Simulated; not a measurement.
# BSiH2O3Br at 4 levels of theory: results, times and hardware

BSiH2O3Br has 8 atoms, and is taken here as neutral and with spin multiplicity 1. A run at the CCSD(T)/def2-SVP level (116 basis functions) finished in 18 s, on 2 threads of an Intel Xeon Platinum 8259CL (Cascade Lake). Every run below took under a minute.

Neighbour distances include: Si–Br 2.21 Å, Si–O 1.63 to 1.70 Å, B–Si 2.11 Å, B–O 1.39 Å. Single points, run with an electronic-structure code. Each one ran with 2 threads of an Intel Xeon Platinum 8259CL (Cascade Lake).
- PBE0 (def2-SVPD, 170 functions; also forces): 8.7 s; energy −3114.35933 hartree, HOMO–LUMO gap 8.59 eV, dipole 2.12 D
- MP2 (def2-TZVPP, 242 functions; 18 frozen orbitals): 9.3 s; energy −3113.36427 hartree, correlation energy −1.17791 hartree
- CCSD(T) (def2-SVP, 116 functions; 18 frozen orbitals): 18 s; energy −3112.42117 hartree, correlation energy −0.98490 hartree

No ratio to PBE0/def2-SVPD is drawn for MP2/def2-TZVPP or CCSD(T)/def2-SVP, since the runs differ in settings.

Another geometry was used too. Neighbour distances include: Si–Br 2.16 Å, Si–O 1.60 to 1.67 Å, B–Si 2.09 Å, B–O 1.38 to 1.39 Å. Single point, run with an electronic-structure code. Settings: def2-SVP (116 functions); no search from other starts. r²SCAN-D4 took 2.2 s on 2 threads of an Intel Xeon Platinum 8259CL (Cascade Lake). Result: energy −3114.86416 hartree, HOMO–LUMO gap 7.57 eV.

The CCSD(T)/def2-SVP run was launched with `dft run input.yaml --threads 2 --pin off --max-ram 4350MiB --events-out events.jsonl --progress --plain --runs-dir runs`.

Times are wall-clock times, each measured once on a shared host, where other jobs can slow it. The times of the program are those of a development build of December 2026. Unless noted, its times include a search for a lower state from other starts. The results hold for the settings shown, and need not be converged.
